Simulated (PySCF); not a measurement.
# How long does B3LYP take for C5H10BrO2?

C5H10BrO2 (SMILES [O-]C(O)CCCCBr) has 18 atoms, and is taken here with a charge of −1 and with spin multiplicity 1. A run at the B3LYP/aug-pcseg-1 level (287 basis functions) finished in 44 s in PySCF, on 1 thread of an Arm Neoverse V2. Every run below took under a minute.

Neighbour distances include: C–Br 1.97 Å, C–O 1.31 to 1.48 Å, C–C 1.51 to 1.55 Å, O–H 0.97 Å. Single points, computed with PySCF 2.14.0 (with in-house routines). Settings: density fitting. Hardware for each run: 1 thread of an Arm Neoverse V2.
- B3LYP (aug-pcseg-1, 287 functions): 44 s; energy −2920.88919 hartree, HOMO–LUMO gap 2.76 eV
- HSE06 (def2-SVP, 180 functions): 26 s; energy −2919.91671 hartree, HOMO–LUMO gap 2.73 eV
- ωB97X-D3(BJ) (aug-cc-pVDZ, 287 functions): 42 s; energy −2921.26604 hartree, HOMO–LUMO gap 6.44 eV

No ratio to B3LYP/aug-pcseg-1 is drawn for HSE06/def2-SVP or ωB97X-D3(BJ)/aug-cc-pVDZ, since the runs differ in settings. The highest filled level lies above zero in at least one run, where the extra charge is then held only by the finite basis.

Times are wall-clock times, each measured once on a shared host, where other jobs can slow it. The results hold for the settings shown, and need not be converged.
